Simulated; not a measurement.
# Timings for AlGeNH5F: HF and r²SCAN

AlGeNH5F has 9 atoms, and is taken here as neutral and with spin multiplicity 1. A run at the r²SCAN-D4/def2-SVP level (103 basis functions) needed 2.1 s, on 2 threads of an Arm Neoverse V1. Every run below took under ten seconds.

Neighbour distances include: Al–Ge 2.78 Å, Ge–N 1.79 Å, Al–F 1.66 Å, Al–H 1.53 to 1.72 Å. Single points, run with an electronic-structure code. Each run used 2 threads of an Arm Neoverse V1.

| Method | Basis | Energy (hartree) | Wall time | Notes |
| --- | --- | --- | --- | --- |
| r²SCAN-D4 | def2-SVP (103 functions) | −2476.52983 | 2.1 s | no search from other starts |
| HF | STO-3G (42 functions) | −2445.41973 | 0.20 s |  |

No cost ratio is given, since the runs differ in settings.

The r²SCAN-D4/def2-SVP run was launched with `dft run input.yaml --threads 2 --pin off --max-ram 4350MiB --events-out events.jsonl --progress --plain --runs-dir runs`.

Each time is the wall time of a single run on a shared host, where other jobs can slow it. The times of the program are those of a development build of December 2026. Unless noted, its times include a search for a lower state from other starts. Results belong to these settings; their convergence is not shown here.
